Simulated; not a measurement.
# What PBE and HSE06 cost for NaSi23O48

The system is a supercell of composition NaSi23O48 with a charge of −1 per cell. A relaxation of the atoms at the HSE06 level (72 atoms, 1×1×1 shifted k mesh) finished in 4.5 min, on one NVIDIA GB200 GPU and 8 threads of an Arm Neoverse V2.

Cell: 72 atoms, edges of 10.042, 10.042 and 11.019 Å, angles of 90°, 90° and 120°, 13.36 Å³ per atom. Single points with forces, run with an electronic-structure code. Settings: a 1×1×1 k mesh; no spin polarisation. Each one ran with one NVIDIA H100 GPU and 4 threads of an AMD EPYC 7R13 (Zen 3).
- PBE (plane waves to 420 eV with PAW (an earlier set); started from an earlier run): 2.1 s; gap 0.03 eV, largest force 0.012 eV/Å
- r²SCAN (plane waves to 500 eV with PAW (an earlier set)): 5.2 s; gap 0.05 eV, largest force 0.447 eV/Å

No cost ratio is given, since the runs differ in settings.

Another structure of this composition, at the start: 72 atoms, edges of 9.902, 9.902 and 10.886 Å, angles of 90°, 90° and 120°, 12.84 Å³ per atom. Relaxation of the atoms, computed with an electronic-structure code. Further output: populations and analysis of states. Settings: plane waves to 420 eV with PAW; a 1×1×1 shifted k mesh; spin-polarised; symmetry off. HSE06 took 4.5 min on one NVIDIA GB200 GPU and 8 threads of an Arm Neoverse V2. Result: gap 1.05 eV, net moment 2.00 μB.

At one k point in this cell, the results of HSE06 may be off.

The HSE06 run was launched with `dft run in.yaml --threads 8 --pin off --max-ram 118750MiB --runs-dir r --events-out ev --progress --plain --backend cuda --devices 0, --max-vram 170GiB`.

Times are wall-clock times, each measured once on a host shared with other jobs, which makes it rough. Other jobs may have used the GPU too. The program was a development build of December 2026, and later builds may differ in speed. With spin, its times can include a search for a lower state. Gaps lie between the cell's highest filled and lowest empty level on the k mesh. The 1×1×1 mesh is coarse, and a denser one would cost more. Results belong to these settings; their convergence is not shown here.
